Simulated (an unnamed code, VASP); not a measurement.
# What PBE and HSE06 cost for CsGeBr3

The system is a crystal of composition CsGeBr3. A run at the HSE06 level (5 atoms, 4×4×4 k mesh) finished in 2.4 min in the unnamed code, on 4 threads of an Intel Xeon Platinum 8488C (Sapphire Rapids).

Cell: 5 atoms, space group R3m, edges of 5.711 Å, angles of 91.7°, 91.7° and 88.3°, 37.20 Å³ per atom. Single points with forces, stress and bands on a path, computed with the unnamed code. Settings: a 4×4×4 k mesh; no spin polarisation. Each run used 4 threads of an Intel Xeon Platinum 8488C (Sapphire Rapids).

| Method | Basis | Gap (eV) | Pressure (GPa) | Largest force (eV/Å) | Wall time | Notes |
| --- | --- | --- | --- | --- | --- | --- |
| PBE | PAW, 420 eV | 1.37 | 0.8 | 0.243 | 4.7 s | also fields on a grid |
| r²SCAN | PAW, 500 eV | 1.66 | 0.0 | 0.001 | 5.5 s |  |
| HSE06 | PAW, 420 eV | 2.00 | 0.3 | 0.025 | 2.4 min |  |
| PBE0 | PAW, 420 eV | 2.65 | 0.3 | 0.026 | 2.4 min |  |

No ratio to PBE is drawn for r²SCAN, HSE06 or PBE0, since the runs differ in settings. From PBE to HSE06 the gap goes from 1.37 to 2.00 eV.

Starting cell: 5 atoms, edges of 5.560, 5.560 and 5.561 Å, angles of 91.1°, 91.1° and 89.1°, 34.37 Å³ per atom. Relaxation of cell and atoms, run with VASP 6.6.1. Settings: plane waves to 550 eV with PAW (Br, Cs_sv, Ge_d); a 4×4×4 k mesh; no spin polarisation; r²SCAN+rVV10. Result: relaxed volume 35.33 Å³/atom, gap 1.30 eV.

r²SCAN+rVV10 includes a first relaxation with PBE.

The HSE06 run was launched with `dft run input.yaml --threads 4 --pin off --max-ram 5529MiB --backend cpu --events-out ev --progress --plain --runs-dir out`.

Times are wall-clock times, each measured once on a host shared with other jobs, which makes it rough. The times of the unnamed code are those of a development build of December 2026. Gaps are read on the k mesh, which can miss the band edges. Results belong to these settings; their convergence is not shown here.
